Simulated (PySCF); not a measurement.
# How long does ωB97X take for BiH2OCl3?

BiH2OCl3 has 7 atoms, and is taken here as neutral and with spin multiplicity 1. A run at the ωB97X level (104 basis functions) took 7.1 s in PySCF, on 2 threads of an Arm Neoverse V1, building on an earlier run. Every run below took under ten seconds.

Neighbour distances: Bi–Cl 2.48 to 2.49 Å, O–H 0.97 Å. No bond of normal length joins BiCl3 and H2O, which come within 2.61 Å. Single points with forces, run with PySCF 2.14.0. Settings: Bi def2-SVP with ECP60, Cl def2-SVP, O def2-SVP, H def2-SVP (104 functions); density fitting; started from an earlier run. Each one ran with 2 threads of an Arm Neoverse V1.

| Method | Energy (hartree) | HOMO–LUMO gap (eV) | Dipole (D) | Wall time |
| --- | --- | --- | --- | --- |
| HF | −1667.70785 | 11.92 | 4.53 | 2.6 s |
| ωB97X | −1671.31733 | 10.23 | 4.33 | 7.1 s |

No cost ratio is given, because of a start from an earlier run.

The ωB97X run was launched with `OMP_NUM_THREADS=2 python run.py`.

Each time is the wall time of a single run on a host shared with other jobs, which makes it rough. The results hold for the settings shown, and need not be converged.
